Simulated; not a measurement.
# Timings for C7H9N: r²SCAN, CCSD(T) and more

C7H9N (SMILES C=CC1CCC1C#N) has 17 atoms, and is taken here as neutral and with spin multiplicity 1. A run at the CCSD(T)/def2-SVP level (157 basis functions) needed 81 s, on 2 threads of an Arm Neoverse V2. Every run below took under five minutes.

Neighbour distances: C–N 1.16 Å, C–C 1.34 to 1.57 Å, C–H 1.09 to 1.10 Å. Single points, run with an electronic-structure code. Each run used 2 threads of an Arm Neoverse V2.

| Method | Basis | Energy (hartree) | Correlation energy (hartree) | HOMO–LUMO gap (eV) | Dipole (D) | Wall time | Notes |
| --- | --- | --- | --- | --- | --- | --- | --- |
| PBE0 | def2-SVPD (232 functions) | −326.23558 | – | 7.39 | 4.31 | 11 s | also forces |
| MP2 | def2-TZVPP (374 functions) | −326.15634 | −1.32890 | – | – | 20 s | 8 frozen orbitals |
| CCSD(T) | def2-SVP (157 functions) | −325.67437 | −1.20630 | – | – | 81 s | 8 frozen orbitals |

No ratio to PBE0/def2-SVPD is drawn for MP2/def2-TZVPP or CCSD(T)/def2-SVP, since the runs differ in settings.

Another geometry was used too. Neighbour distances: C–N 1.14 Å, C–C 1.32 to 1.56 Å, C–H 1.08 to 1.09 Å. Single point, run with an electronic-structure code. Settings: def2-SVP (157 functions); no search from other starts. r²SCAN-D4 took 3.9 s on 2 threads of an Arm Neoverse V2. Result: energy −326.40225 hartree, HOMO–LUMO gap 6.05 eV.

The CCSD(T)/def2-SVP run was launched with `dft run input.yaml --threads 2 --pin off --max-ram 5220MiB --events-out events.jsonl --progress --plain --runs-dir runs`.

Times are wall-clock times, each measured once on a host shared with other jobs, which makes it rough. The program was a development build of December 2026, and later builds may differ in speed. Unless noted, its times include a search for a lower state from other starts. Results belong to these settings; their convergence is not shown here.
